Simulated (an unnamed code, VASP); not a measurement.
# What r²SCAN cost for MnNi2

The system is a crystal of composition MnNi2. A run at the r²SCAN level (6 atoms, 9×9×9 k mesh) took 13 min in VASP, with 1 MPI rank on an Intel Xeon Platinum 8375C (Ice Lake).

Cell: 6 atoms, space group Fd-3m, edges of 4.493 Å, angles of 60°, 10.69 Å³ per atom. Single point with fields on a grid, run with VASP 6.6.1. Settings: plane waves to 660 eV with PAW (Mn_pv, Ni); a 9×9×9 k mesh; no spin polarisation. r²SCAN took 13 min with 1 MPI rank on an Intel Xeon Platinum 8375C (Ice Lake). Result: no gap, pressure 1.8 GPa.

The time of r²SCAN includes a first step with PBE, which took 2.6 min.

Another cell: 6 atoms, space group Fd-3m, edges of 4.480 Å, angles of 60°, 10.60 Å³ per atom. Single point with forces, stress, bands on a path, DOS, Bader charges, populations and fields on a grid, computed with the unnamed code. Settings: plane waves to 420 eV with PAW; a 6×6×6 k mesh; noncollinear spin; started from an earlier run; PBEsol. Result: no gap, pressure 17.4 GPa, largest force 0.075 eV/Å.

Each step of the r²SCAN run was launched with `mpirun -np 1 vasp_std > vasp.out`.

Each time is the wall time of a single run on a shared host, where other jobs can slow it. Some runs may not have reached the lowest state. The results hold for the settings shown, and need not be converged.
